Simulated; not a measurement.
# BN2H2F: results and run times by method

BN2H2F (SMILES N=NBF) has 6 atoms, and is taken here as neutral and with spin multiplicity 1. A run at the CCSD(T)/def2-TZVPP level (152 basis functions) needed 47 s, on 1 thread of an Arm Neoverse V2. Every run below took under a minute.

Neighbour distances include: B–F 1.34 Å, N–N 1.22 Å, B–N 1.39 Å, N–H 1.04 Å. Single points, run with an electronic-structure code. Each one ran with 1 thread of an Arm Neoverse V2.

| Method | Basis | Energy (hartree) | Correlation energy (hartree) | HOMO–LUMO gap (eV) | Dipole (D) | Wall time | Notes |
| --- | --- | --- | --- | --- | --- | --- | --- |
| PBE0 | def2-TZVPD (169 functions) | −235.24711 | – | 4.73 | 1.86 | 4.5 s | also forces |
| CCSD(T) | def2-TZVPP (152 functions) | −235.07771 | −0.78679 | – | – | 47 s | 4 frozen orbitals |

No ratio is drawn from the two times, since the runs differ in settings.

Another geometry was used too. Neighbour distances include: B–F 1.33 Å, N–N 1.21 Å, B–N 1.34 Å, N–H 1.04 Å. Single point, run with an electronic-structure code. Settings: def2-SVP (66 functions); no search from other starts. r²SCAN-D4 took 1.3 s on 1 thread of an Arm Neoverse V2. Result: energy −235.10018 hartree.

The CCSD(T)/def2-TZVPP run was launched with `dft run input.yaml --threads 1 --pin off --max-ram 2610MiB --events-out events.jsonl --progress --plain --runs-dir runs`.

Each time is the wall time of a single run on a shared host, where other jobs can slow it. The program was a development build of December 2026, and later builds may differ in speed. Unless noted, its times include a search for a lower state from other starts. Results belong to these settings; their convergence is not shown here.
